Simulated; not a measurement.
# How long does r²SCAN take for CH5GaSe?

CH5GaSe has 8 atoms, and is taken here as neutral and with spin multiplicity 1. A run at the r²SCAN-D4/def2-SVP level (103 basis functions) needed 2.5 s, on 2 threads of an Arm Neoverse V1.

Neighbour distances include: Ga–Se 2.66 Å, C–Se 2.02 Å, Ga–C 2.00 Å, Se–H 1.45 Å. Single points, computed with an electronic-structure code. Each one ran with 2 threads of an Arm Neoverse V1.

| Method | Basis | Energy (hartree) | HOMO–LUMO gap (eV) | Wall time | Notes |
| --- | --- | --- | --- | --- | --- |
| r²SCAN-D4 | def2-SVP (103 functions) | −4366.88816 | 5.14 | 2.5 s | no search from other starts |
| HF | STO-3G (46 functions) | −4314.73106 | – | 0.30 s |  |

No cost ratio is given, since the runs differ in settings.

The r²SCAN-D4/def2-SVP run was launched with `dft run input.yaml --threads 2 --pin off --max-ram 5220MiB --events-out events.jsonl --progress --plain --runs-dir runs`.

Each time is the wall time of a single run on a shared host, where other jobs can slow it. The program was a development build of December 2026, and later builds may differ in speed. Unless noted, its times include a search for a lower state from other starts. Results belong to these settings; their convergence is not shown here.
